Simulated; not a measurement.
# What PBEsol and r²SCAN cost for BeGa47N48

The system is a supercell of composition BeGa47N48 with a charge of −2 per cell. A run at the r²SCAN level (96 atoms, 1×1×1 shifted k mesh) finished in 13 s, on one NVIDIA GB300 GPU and 8 threads of an Arm Neoverse V2. Every run below took under a minute.

Cell: 96 atoms, edges of 9.548, 11.025 and 10.371 Å, angles of 90°, 11.37 Å³ per atom. Single point with forces, populations and analysis of states, run with an electronic-structure code. Settings: plane waves to 500 eV with PAW; a 1×1×1 shifted k mesh; spin-polarised; symmetry off. r²SCAN took 13 s on one NVIDIA GB300 GPU and 8 threads of an Arm Neoverse V2. Result: gap 0.03 eV, largest force 0.122 eV/Å, net moment 0.62 μB.

Starting cell: 96 atoms, edges of 9.548, 11.025 and 10.371 Å, angles of 90°, 11.37 Å³ per atom. Its atoms' positions may differ from those above. Relaxation of the atoms, run with an electronic-structure code. Further output: populations. Settings: plane waves to 420 eV with PAW; a 1×1×1 shifted k mesh; spin-polarised; symmetry off. PBEsol took 10 s on one NVIDIA GB300 GPU and 8 threads of an Arm Neoverse V2. Result: no gap.

The r²SCAN run was launched with `dft run in.yaml --threads 8 --pin off --max-ram 118750MiB --runs-dir r --events-out ev --progress --plain --backend cuda --devices 0,`.

Times are wall-clock times, each measured once on a host shared with other jobs, which makes it rough. Other jobs may have used the GPU too. The program was a development build of December 2026, and later builds may differ in speed. With spin, its times can include a search for a lower state. Gaps lie between the cell's highest filled and lowest empty level on the k mesh. The 1×1×1 mesh is coarse, and a denser one would cost more. Some runs may not have reached the lowest state. Results belong to these settings; their convergence is not shown here.
